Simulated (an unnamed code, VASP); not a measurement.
# What HSE06 cost for Cd48HSe48

The system is a supercell of composition Cd48HSe48 with a charge of −1 per cell. A run at the HSE06 level (97 atoms, 1×1×1 shifted k mesh) took 4.5 min in the unnamed code, on one NVIDIA GB300 GPU and 8 threads of an Arm Neoverse V2.

Cell: 97 atoms, edges of 12.907, 14.903 and 14.042 Å, angles of 90°, 27.84 Å³ per atom. Single point with forces, populations and analysis of states, run with the unnamed code. Settings: plane waves to 420 eV with PAW; a 1×1×1 shifted k mesh; no spin polarisation; symmetry off. HSE06 took 4.5 min on one NVIDIA GB300 GPU and 8 threads of an Arm Neoverse V2. Result: gap 2.11 eV, largest force 0.056 eV/Å.

The cell is the same as above. Single point with forces and stress, run with VASP 6.6.1. Settings: plane waves to 400 eV with PAW (Cd, H, Se); a 1×1×1 shifted k mesh; no spin polarisation; symmetry off; PBEsol with 4 MPI ranks on an Intel Xeon Platinum 8259CL (Cascade Lake). Result: largest force 0.037 eV/Å.

The HSE06 run was launched with `dft run in.yaml --threads 8 --pin off --max-ram 118750MiB --runs-dir r --events-out ev --progress --plain --backend cuda --devices 0,`.

Times are wall-clock times, each measured once on a shared host, where other jobs can slow it. Other jobs may have used the GPU too. The times of the unnamed code are those of a development build of December 2026. Gaps lie between the cell's highest filled and lowest empty level on the k mesh. Results belong to these settings; their convergence is not shown here.
